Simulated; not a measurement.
# Si23O48 at 5 levels of theory: results, times and hardware

The system is a supercell of composition Si23O48. A run at the HSE06 level (71 atoms, 1×1×1 shifted k mesh) took 19 s, on one NVIDIA H100 GPU and 4 threads of an AMD EPYC 7R13 (Zen 3). Every run below took under a minute.

Cell: 71 atoms, edges of 9.902, 9.902 and 10.886 Å, angles of 90°, 90° and 120°, 13.02 Å³ per atom. Single points with forces, populations and analysis of states, run with an electronic-structure code. Settings: a 1×1×1 shifted k mesh; no spin polarisation; symmetry off. Hardware for each run: one NVIDIA H100 GPU and 4 threads of an AMD EPYC 7R13 (Zen 3).
- LDA (plane waves to 420 eV with PAW): 2.9 s; gap 3.65 eV, largest force 0.404 eV/Å
- PBE (plane waves to 420 eV with PAW): 3.2 s; gap 3.81 eV, largest force 0.376 eV/Å
- r²SCAN (plane waves to 500 eV with PAW): 5.4 s; gap 4.46 eV, largest force 0.325 eV/Å
- HSE06 (plane waves to 420 eV with PAW): 19 s; gap 6.17 eV, largest force 0.561 eV/Å
- PBE0 (plane waves to 420 eV with PAW): 18 s; gap 6.97 eV, largest force 0.566 eV/Å

No ratio to PBE is drawn for r²SCAN, HSE06 or PBE0, because of different settings or a GPU on a shared host. The gap is 2.36 eV wider with HSE06 than with PBE.

The HSE06 run was launched with `dft run in.yaml --threads 4 --pin off --max-ram 38950MiB --runs-dir r --events-out ev --progress --plain --backend cuda --devices 0, --max-vram 37GiB`.

Each time is the wall time of a single run on a shared host, where other jobs can slow it. Other jobs may have used the GPU too. The times of the program are those of a development build of December 2026. Gaps lie between the cell's highest filled and lowest empty level on the k mesh. The 1×1×1 mesh is coarse, and a denser one would cost more. Results belong to these settings; their convergence is not shown here.
